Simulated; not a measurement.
C5H8O2 at 8 levels of theory: results, times and hardware

C5H8O2 has 15 atoms, and is taken here with a charge of +1 and with spin multiplicity 2. A run at the CCSD(T)/def2-TZVPP level (329 basis functions) finished in 46 s, on one NVIDIA H100 GPU and 2 threads of an AMD EPYC 7R13 (Zen 3). Every run below took under a minute.

Neighbour distances: C–O 1.20 to 1.43 Å, C–C 1.51 to 1.52 Å, C–H 1.09 to 1.10 Å. Single points, run with an electronic-structure code. Settings: unrestricted. Each run used one NVIDIA H100 GPU and 2 threads of an AMD EPYC 7R13 (Zen 3).

Method     Basis                       Energy (hartree)  Correlation energy (hartree)  Wall time  Notes
PBE-D4     def2-TZVPP (329 functions)  −345.18979        –                             11 s
r²SCAN-D4  def2-TZVPP (329 functions)  −345.40584        –                             9.6 s
B3LYP-D4   def2-TZVPP (329 functions)  −345.60431        –                             4.9 s
PBE0-D4    def2-TZVPP (329 functions)  −345.19957        –                             4.5 s
ωB97M-V    def2-TZVPP (329 functions)  −345.44359        –                             9.5 s
B2PLYP     def2-TZVPP (329 functions)  −345.29856        –                             6.5 s      7 frozen orbitals
MP2        def2-QZVPP (639 functions)  −344.87741        −1.30486                      10 s       7 frozen orbitals
CCSD(T)    def2-TZVPP (329 functions)  −344.88850        −1.33131                      46 s       7 frozen orbitals

No ratio to PBE-D4/def2-TZVPP is drawn for the higher levels, because of different settings or searches for a lower state.

The CCSD(T)/def2-TZVPP run was launched with:
    dft run in.yaml --threads 2 --pin off --events-out ev --progress --plain --max-ram 22528MiB --backend cuda --devices 0, --max-vram 18GiB

Times are wall-clock times, each measured once on a host shared with other jobs, which makes it rough. Other jobs may have used the GPU too. The program was a development build of December 2026, and later builds may differ in speed. Unless noted, its times include a search for a lower state from other starts. Results belong to these settings; their convergence is not shown here.
